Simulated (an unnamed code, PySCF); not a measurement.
# Timings for GaPH3Cl3: PBE, CCSD(T) and more

GaPH3Cl3 has 8 atoms, and is taken here as neutral and with spin multiplicity 1. A run at the CCSD(T)/def2-TZVP level (214 basis functions) finished in 5.5 s in the unnamed code, on one NVIDIA H100 GPU and 2 threads of an AMD EPYC 7R13 (Zen 3), building on an earlier run.

Neighbour distances: Ga–Cl 2.16 Å, Ga–P 2.49 Å, P–H 1.42 Å. Single points, computed with the unnamed code. Settings: no search from other starts.

| Method | Basis | Energy (hartree) | Correlation energy (hartree) | HOMO–LUMO gap (eV) | Dipole (D) | Wall time | Hardware | Notes |
| --- | --- | --- | --- | --- | --- | --- | --- | --- |
| PBE-D4 | def2-TZVP (214 functions) | −3647.82753 | – | 5.34 | – | 3.2 s | 2 threads, AMD EPYC 7R13 (Zen 3) | started from an earlier run |
| r²SCAN-D4 | def2-TZVP (214 functions) | −3648.71876 | – | 6.03 | 5.87 | 7.5 s | 2 threads, AMD EPYC 7R13 (Zen 3) | started from an earlier run; also forces |
| HF | 6-31G (85 functions) | −3643.91003 | – | 14.25 | – | 1.2 s | 2 threads, AMD EPYC 7R13 (Zen 3) |  |
| HSE06-D4 | def2-TZVP (214 functions) | −3647.98248 | – | 6.95 | – | 6.5 s | 2 threads, AMD EPYC 7R13 (Zen 3) | started from an earlier run |
| LC-ωPBE | def2-TZVP (214 functions) | −3648.11289 | – | 12.75 | – | 4.3 s | 2 threads, AMD EPYC 7R13 (Zen 3) | started from an earlier run |
| PBE0-D4 | def2-TZVP (214 functions) | −3648.01350 | – | 7.72 | – | 6.5 s | 2 threads, AMD EPYC 7R13 (Zen 3) | started from an earlier run |
| RPA@PBE | def2-TZVP (214 functions) | −3645.92716 | −1.53591 | – | – | 6.5 s | 2 threads, AMD EPYC 7R13 (Zen 3) | 29 frozen orbitals; started from an earlier run |
| CCSD(T) | def2-TZVP (214 functions) | −3645.51445 | −1.03825 | – | – | 5.5 s | 1 × NVIDIA H100 + 2 threads, AMD EPYC 7R13 (Zen 3) | 29 frozen orbitals; started from an earlier run |

No ratio to PBE-D4/def2-TZVP is drawn for the higher levels, because of different hardware or settings or a start from an earlier run.

Another geometry was used too. Neighbour distances: Ga–Cl 2.15 Å, Ga–P 2.49 Å, P–H 1.41 Å. Single points, run with PySCF 2.14.0. Settings: density fitting. Hardware for each run: 2 threads of an Intel Xeon Platinum 8259CL (Cascade Lake).

| Method | Basis | Energy (hartree) | Correlation energy (hartree) | HOMO–LUMO gap (eV) | Dipole (D) | Notes |
| --- | --- | --- | --- | --- | --- | --- |
| PBE-D4 | def2-TZVPP (258 functions) | −3647.82822 | – | 5.40 | 5.68 |  |
| r²SCAN-D4 | def2-TZVPP (258 functions) | −3648.72023 | – | 6.10 | 5.90 |  |
| PBE0-D4 | def2-TZVPP (258 functions) | −3648.01458 | – | 7.79 | 5.91 |  |
| PBE-QIDH | def2-TZVPP (258 functions) | −3647.33955 | – | – | – | 29 frozen orbitals |
| MP2 | def2-TZVPP (258 functions) | −3645.42722 | −0.94998 | – | – | 29 frozen orbitals |
| CCSD(T) | def2-SVP (119 functions) | −3644.43692 | −0.80107 | – | – | 29 frozen orbitals |

The CCSD(T)/def2-TZVP run was launched with `dft run in.yaml --threads 2 --pin off --events-out ev --progress --plain --max-ram 32768MiB --backend cuda --devices 0, --max-vram 18GiB`.

Times are wall-clock times, each measured once on a shared host, where other jobs can slow it. Other jobs may have used the GPU too. The unnamed code was a development build of December 2026, and later builds may differ in speed. Results belong to these settings; their convergence is not shown here.
